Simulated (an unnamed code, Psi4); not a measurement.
# Timings for C2H6BFO: PBE0 and MP2

C2H6BFO has 11 atoms, and is taken here with a charge of +1 and with spin multiplicity 2. A run at the MP2/aug-cc-pVTZ level (368 basis functions) needed 73 s in the unnamed code, on 4 threads of an Arm Neoverse V1.

Neighbour distances include: C–O 1.40 Å, B–F 1.34 Å, B–O 1.35 Å, B–C 1.57 Å. Single point, computed with Psi4 1.11. Settings: def2-SVPD (154 functions); unrestricted; density fitting; PBE0. Result: energy −278.93133 hartree.

Another geometry was used too. Neighbour distances include: C–O 1.41 Å, B–F 1.33 Å, B–O 1.35 Å, B–C 1.57 Å. Single point, run with the unnamed code. Settings: aug-cc-pVTZ (368 functions); unrestricted. MP2 (5 frozen orbitals) took 73 s on 4 threads of an Arm Neoverse V1. Result: energy −278.95172 hartree, correlation energy −0.89212 hartree.

The MP2/aug-cc-pVTZ run was launched with `dft run in.yaml --threads 4 --pin off --events-out ev --progress --plain --max-ram 10444MiB`.

Each time is the wall time of a single run on a host shared with other jobs, which makes it rough. The times of the unnamed code are those of a development build of December 2026. Unless noted, its times include a search for a lower state from other starts. The results hold for the settings shown, and need not be converged.
